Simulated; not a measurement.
# Timings for C2H2NSi: PBE, CCSD(T) and more

C2H2NSi (SMILES [SiH2+]C1=C=N1) has 6 atoms, and is taken here with a charge of +1 and with spin multiplicity 1. A run at the CCSD(T)/def2-TZVPP level (163 basis functions) needed 23 s, on 2 threads of an Arm Neoverse V2. Every run below took under a minute.

Neighbour distances: Si–C 1.77 Å, C–N 1.32 to 1.33 Å, C–C 1.46 Å, Si–H 1.47 Å. Single points, run with an electronic-structure code. Settings: def2-TZVPP (163 functions). Each run used 2 threads of an Arm Neoverse V2.

| Method | Energy (hartree) | Correlation energy (hartree) | HOMO–LUMO gap (eV) | Wall time | Notes |
| --- | --- | --- | --- | --- | --- |
| PBE-D4 | −420.91245 | – | – | 1.6 s |  |
| r²SCAN-D4 | −421.11041 | – | – | 3.4 s |  |
| B3LYP-D4 | −421.24030 | – | – | 2.1 s |  |
| PBE0-D4 | −420.93396 | – | 4.04 | 1.9 s |  |
| ωB97M-V | −421.15329 | – | – | 6.5 s |  |
| CCSD(T) | −420.48916 | −0.61276 | – | 23 s | 8 frozen orbitals |

At the same numerical settings on the same kind of machine, r²SCAN-D4 took about 2.2 times as long as PBE-D4, ωB97M-V about 4.2 times and CCSD(T) about 14 times.

The CCSD(T) run was launched with `dft run in.yaml --threads 2 --pin off --events-out ev --progress --plain --max-ram 4352MiB`.

Times are wall-clock times, each measured once on a shared host, where other jobs can slow it. The times of the program are those of a development build of December 2026. Unless noted, its times include a search for a lower state from other starts. Results belong to these settings; their convergence is not shown here.
